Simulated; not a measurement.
Timings for C5H8O3: HF and r²SCAN

C5H8O3 (SMILES CC1OCOCC1=O) has 16 atoms, and is taken here as neutral and with spin multiplicity 1. A run at the r²SCAN-D4/def2-SVP level (152 basis functions) took 2.4 s, on 4 threads of an Arm Neoverse V1. Every run below took under ten seconds.

Neighbour distances: C–O 1.20 to 1.42 Å, C–C 1.52 to 1.53 Å, C–H 1.09 to 1.11 Å. Single points, computed with an electronic-structure code. Each run used 4 threads of an Arm Neoverse V1.

Method     Basis                     Energy (hartree)  Wall time  Notes
r²SCAN-D4  def2-SVP (152 functions)  −420.45003        2.4 s      no search from other starts
HF         STO-3G (48 functions)     −413.21203        0.22 s

No ratio is drawn from the two times, since the runs differ in settings.

The r²SCAN-D4/def2-SVP run was launched with:
    dft run input.yaml --threads 4 --pin off --max-ram 7830MiB --events-out events.jsonl --progress --plain --runs-dir runs

Each time is the wall time of a single run on a shared host, where other jobs can slow it. The times of the program are those of a development build of December 2026. Unless noted, its times include a search for a lower state from other starts. The results hold for the settings shown, and need not be converged.
